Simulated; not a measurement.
# What PBE and CCSDTQ cost for AsH

AsH has 2 atoms, and is taken here with a charge of −1 and with spin multiplicity 6, which need not be its ground state. A run at the CCSDTQ/aug-cc-pVDZ level (45 basis functions) finished in 19 s, on one NVIDIA H100 GPU and 2 threads of an AMD EPYC 7R13 (Zen 3).

No bond of normal length joins As and H, which come within 2.05 Å. Single points, run with an electronic-structure code.

| Method | Basis | Energy (hartree) | Correlation energy (hartree) | Wall time | Hardware | Notes |
| --- | --- | --- | --- | --- | --- | --- |
| PBE | aug-cc-pVTZ (82 functions) | −2235.93860 | – | 3.7 s | 1 thread, AMD EPYC 9R45 (Zen 5) | unrestricted |
| revPBE | aug-cc-pVTZ (82 functions) | −2236.10393 | – | 3.9 s | 1 thread, AMD EPYC 9R45 (Zen 5) | unrestricted |
| r²SCAN | aug-cc-pVTZ (82 functions) | −2236.26366 | – | 8.5 s | 1 thread, AMD EPYC 9R45 (Zen 5) | unrestricted; also forces |
| HF | aug-cc-pVTZ (82 functions) | −2234.64183 | – | 1.4 s | 1 thread, AMD EPYC 9R45 (Zen 5) | unrestricted |
| B3LYP | aug-cc-pVTZ (82 functions) | −2236.31416 | – | 4.0 s | 1 thread, AMD EPYC 9R45 (Zen 5) | unrestricted |
| CAM-B3LYP | aug-cc-pVTZ (82 functions) | −2236.38705 | – | 2.7 s | 1 thread, AMD EPYC 9R45 (Zen 5) | unrestricted |
| ωB97M-V | aug-cc-pVTZ (82 functions) | −2236.13855 | – | 10 s | 1 thread, AMD EPYC 9R45 (Zen 5) | unrestricted; also forces |
| B2PLYP | aug-cc-pVTZ (82 functions) | −2235.85647 | – | 5.5 s | 1 thread, AMD EPYC 9R45 (Zen 5) | 14 frozen orbitals; unrestricted |
| RPA@PBE | aug-cc-pVTZ (82 functions) | −2234.81960 | −0.19322 | 23 s | 1 thread, AMD EPYC 9R45 (Zen 5) | 14 frozen orbitals; unrestricted |
| SC-NEVPT2(7,11) | aug-cc-pVTZ (82 functions) | −2234.73089 | – | 11 s | 1 thread, AMD EPYC 9R45 (Zen 5) | frozen core; restricted open-shell |
| CCSD(T) | aug-cc-pVTZ (82 functions) | −2234.74316 | −0.10133 | 12 s | 1 thread, AMD EPYC 9R45 (Zen 5) | 14 frozen orbitals; unrestricted; also forces |
| CCSDT(Q) | aug-cc-pVTZ (82 functions) | −2234.74408 | −0.10225 | 25 s | 1 thread, AMD EPYC 9R45 (Zen 5) | 14 frozen orbitals; unrestricted |
| CCSDTQ | aug-cc-pVDZ (45 functions) | −2234.64208 | −0.08498 | 19 s | 1 × NVIDIA H100 + 2 threads, AMD EPYC 7R13 (Zen 3) | 14 frozen orbitals; unrestricted |

No ratio to PBE/aug-cc-pVTZ is drawn for the higher levels, because of different hardware or settings or searches for a lower state. The highest filled level lies above zero in at least one run, where the extra charge is then held only by the finite basis. CCSDT(Q)/aug-cc-pVTZ lies 0.92 millihartree below CCSD(T)/aug-cc-pVTZ. The T1 diagnostic reaches 0.050, so coupled cluster is less dependable here than usual. A busy host probably lengthened the run of CCSDTQ/aug-cc-pVDZ.

The CCSDTQ/aug-cc-pVDZ run was launched with `dft run in.yaml --threads 2 --pin off --events-out ev --progress --plain --max-ram 24576MiB --backend cuda --devices 0, --max-vram 18GiB`.

Each time is the wall time of a single run on a host shared with other jobs, which makes it rough. Other jobs may have used the GPU too. The program was a development build of December 2026, and later builds may differ in speed. Unless noted, its times include a search for a lower state from other starts. The results hold for the settings shown, and need not be converged.
